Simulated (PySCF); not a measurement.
# C8H19N: results and run times by method

C8H19N (SMILES CCCCCCCCN) has 28 atoms, and is taken here as neutral and with spin multiplicity 1. An NMR calculation at the B3LYP/pcSseg-1 level (248 basis functions) took 72 s in PySCF, on 1 thread of an Intel Xeon at 2.3 GHz. Every run below took under five minutes.

Neighbour distances: C–N 1.45 Å, C–C 1.52 to 1.53 Å, N–H 1.01 to 1.02 Å, C–H 1.09 to 1.10 Å. NMR calculations, run with PySCF 2.14.0 (with in-house routines). Settings: pcSseg-1 (248 functions); density fitting. Hardware for each run: 1 thread of an Intel Xeon at 2.3 GHz.

| Method | Mean C shielding (ppm) | Mean H shielding (ppm) | HOMO–LUMO gap (eV) | Wall time |
| --- | --- | --- | --- | --- |
| PBE | 145.4 | 30.22 | 5.73 | 98 s |
| B3LYP | 144.9 | 30.45 | 7.54 | 72 s |
| PBE0 | 151.8 | 30.37 | 8.13 | 74 s |

With matching settings and hardware, PBE0 took about 0.76 times as long as PBE. A ratio under one can come from fewer iterations or a quieter host.

Each time is the wall time of a single run on a shared host, where other jobs can slow it. Results belong to these settings; their convergence is not shown here.
